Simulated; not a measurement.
# The cost of calculations on CH3OSi

CH3OSi has 6 atoms, and is taken here with a charge of −1 and with spin multiplicity 1. A run at the B3LYP-D4/def2-TZVPPD level (176 basis functions) took 3.1 s, on 2 threads of an Arm Neoverse V1. Every run below took under a minute.

Neighbour distances include: Si–O 1.90 Å, C–O 1.40 Å, Si–H 1.53 Å, O–H 0.97 Å. Single points, computed with an electronic-structure code. Settings: def2-TZVPPD (176 functions). Hardware for each run: 2 threads of an Arm Neoverse V1.
- PBE-D4: 4.7 s; energy −404.22460 hartree
- r²SCAN-D4: 8.6 s; energy −404.39999 hartree
- B3LYP-D4: 3.1 s; energy −404.52255 hartree
- PBE0-D4: 2.6 s; energy −404.23212 hartree, HOMO–LUMO gap 1.78 eV
- ωB97M-V: 14 s; energy −404.40872 hartree

With matching settings and hardware, r²SCAN-D4 took about 1.8 times as long as PBE-D4, and ωB97M-V about 2.9 times. The highest filled level lies above zero in at least one run, where the extra charge is then held only by the finite basis.

The B3LYP-D4 run was launched with `dft run in.yaml --threads 2 --pin off --events-out ev --progress --plain --max-ram 4352MiB`.

Times are wall-clock times, each measured once on a host shared with other jobs, which makes it rough. The times of the program are those of a development build of December 2026. Unless noted, its times include a search for a lower state from other starts. The results hold for the settings shown, and need not be converged.
